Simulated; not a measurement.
# Timings for AlH3Se3: PBE, CCSD(T) and more

AlH3Se3 (SMILES [SeH][Al]([SeH])[SeH]) has 7 atoms, and is taken here as neutral and with spin multiplicity 1. A run at the CCSD(T)/def2-TZVPP level (228 basis functions) finished in 11 s, on one NVIDIA H100 GPU and 2 threads of an AMD EPYC 7R13 (Zen 3). Every run below took under a minute.

Neighbour distances: Al–Se 2.31 Å, Se–H 1.47 Å. Single points, run with an electronic-structure code.

| Method | Basis | Energy (hartree) | Correlation energy (hartree) | HOMO–LUMO gap (eV) | Dipole (D) | Wall time | Hardware | Notes |
| --- | --- | --- | --- | --- | --- | --- | --- | --- |
| PBE-D4 | def2-TZVPP (228 functions) | −7447.82964 | – | 4.35 | 1.02 | 5.5 s | 2 threads, AMD EPYC 7R13 (Zen 3) | also forces |
| r²SCAN-D4 | def2-TZVPP (228 functions) | −7448.98842 | – | 4.89 | 1.13 | 10 s | 2 threads, AMD EPYC 7R13 (Zen 3) | also forces |
| B3LYP-D4 | def2-TZVPP (228 functions) | −7449.18496 | – | 5.80 | 1.04 | 16 s | 2 threads, AMD EPYC 7R13 (Zen 3) | also forces |
| PBE0-D4 | def2-TZVPP (228 functions) | −7448.08603 | – | 6.27 | – | 9.5 s | 2 threads, AMD EPYC 7R13 (Zen 3) |  |
| ωB97M-V | def2-TZVPP (228 functions) | −7448.61808 | – | 10.12 | 1.09 | 28 s | 2 threads, AMD EPYC 7R13 (Zen 3) | also forces |
| B2PLYP | def2-TZVPP (228 functions) | −7447.78884 | – | – | – | 14 s | 2 threads, AMD EPYC 7R13 (Zen 3) | 32 frozen orbitals |
| MP2 | def2-QZVPP (427 functions) | −7445.31102 | −1.81014 | – | – | 14 s | 1 × NVIDIA H100 + 2 threads, AMD EPYC 7R13 (Zen 3) | 32 frozen orbitals |
| CCSD(T) | def2-TZVPP (228 functions) | −7444.30538 | −0.95287 | – | – | 11 s | 1 × NVIDIA H100 + 2 threads, AMD EPYC 7R13 (Zen 3) | 32 frozen orbitals |

No ratio to PBE-D4/def2-TZVPP is drawn for the higher levels, because of different hardware or settings or possibly different loads on the hosts. A busy host probably lengthened the runs of MP2/def2-QZVPP and CCSD(T)/def2-TZVPP.

Neighbour distances at the start: Al–Se 2.31 to 2.33 Å, Se–H 1.44 to 1.45 Å. Geometry optimisation, computed with an electronic-structure code. Settings: def2-TZVP (199 functions). PBE0-D4 took 51 s on one NVIDIA H100 GPU and 2 threads of an AMD EPYC 7R13 (Zen 3). Result: energy −7448.08430 hartree, dipole 1.14 D.

The CCSD(T)/def2-TZVPP run was launched with `dft run in.yaml --threads 2 --pin off --events-out ev --progress --plain --max-ram 32768MiB --backend cuda --devices 0, --max-vram 18GiB`.

Times are wall-clock times, each measured once on a host shared with other jobs, which makes it rough. Other jobs may have used the GPU too. The times of the program are those of a development build of December 2026. Unless noted, its times include a search for a lower state from other starts. The results hold for the settings shown, and need not be converged.
